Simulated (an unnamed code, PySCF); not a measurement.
# What CCSD(T) cost for C6H10

C6H10 (SMILES C1CC1C1CC1) has 16 atoms, and is taken here as neutral and with spin multiplicity 1. A run at the CCSD(T)/def2-TZVPP level (326 basis functions) needed 9.0 s in the unnamed code, on one NVIDIA H100 GPU and 2 threads of an AMD EPYC 7R13 (Zen 3).

Neighbour distances: C–C 1.49 to 1.50 Å, C–H 1.08 to 1.09 Å. Single points, computed with the unnamed code. Hardware for each run: one NVIDIA H100 GPU and 2 threads of an AMD EPYC 7R13 (Zen 3).

| Method | Basis | Energy (hartree) | Correlation energy (hartree) | HOMO–LUMO gap (eV) | Wall time | Notes |
| --- | --- | --- | --- | --- | --- | --- |
| LDA | def2-TZVPP (326 functions) | −232.46939 | – | 6.66 | 13 s |  |
| revPBE-D4 | def2-TZVPP (326 functions) | −234.64964 | – | 6.63 | 14 s |  |
| B97M-V | def2-TZVPP (326 functions) | −234.69412 | – | 7.13 | 7.5 s |  |
| r²SCAN-D4 | def2-TZVPP (326 functions) | −234.53689 | – | 7.55 | 9.5 s | also forces |
| HSE06-D4 | def2-TZVPP (326 functions) | −234.38909 | – | 7.92 | 14 s |  |
| PBE0-D4 | def2-TZVPP (326 functions) | −234.40482 | – | 8.69 | 5.5 s |  |
| r²SCAN0-D4 | def2-TZVPP (326 functions) | −234.52087 | – | 9.30 | 11 s |  |
| PBE-QIDH | def2-TZVPP (326 functions) | −234.36107 | – | – | 6.0 s | 6 frozen orbitals |
| MP2 | def2-QZVPP (642 functions) | −234.13271 | −1.07428 | – | 6.5 s | 6 frozen orbitals |
| RPA@PBE | def2-TZVPP (326 functions) | −234.66494 | −1.66744 | – | 6.5 s | 6 frozen orbitals |
| CCSD(T) | def2-TZVPP (326 functions) | −234.15488 | −1.10695 | – | 9.0 s | 6 frozen orbitals |

No ratio to LDA/def2-TZVPP is drawn for the higher levels, because of different settings or a GPU on a shared host. A busy host probably lengthened several of these runs.

Another geometry was used too. Neighbour distances: C–C 1.49 to 1.50 Å, C–H 1.08 Å. Single points, computed with PySCF 2.14.0. Settings: 6-31G* (104 functions).

| Method | Energy (hartree) | Correlation energy (hartree) | HOMO–LUMO gap (eV) | Hardware | Notes |
| --- | --- | --- | --- | --- | --- |
| PBE | −234.25680 | – | 7.46 | 1 thread, Arm Neoverse V2 |  |
| r²SCAN | −234.43393 | – | 8.18 | 1 thread, Arm Neoverse V2 |  |
| PBE0 | −234.30578 | – | 9.76 | 1 thread, Arm Neoverse V2 |  |
| B2PLYP | −234.28617 | – | – | 1 thread, Intel Xeon at 2.7 GHz | 6 frozen orbitals |
| CCSD(T) | −233.81817 | −0.85710 | – | 1 thread, Arm Neoverse V2 | 6 frozen orbitals |

The CCSD(T)/def2-TZVPP run was launched with `dft run in.yaml --threads 2 --pin off --events-out ev --progress --plain --max-ram 32768MiB --backend cuda --devices 0, --max-vram 18GiB`.

Each time is the wall time of a single run on a host shared with other jobs, which makes it rough. Other jobs may have used the GPU too. The times of the unnamed code are those of a development build of December 2026. Unless noted, its times include a search for a lower state from other starts. Results belong to these settings; their convergence is not shown here.
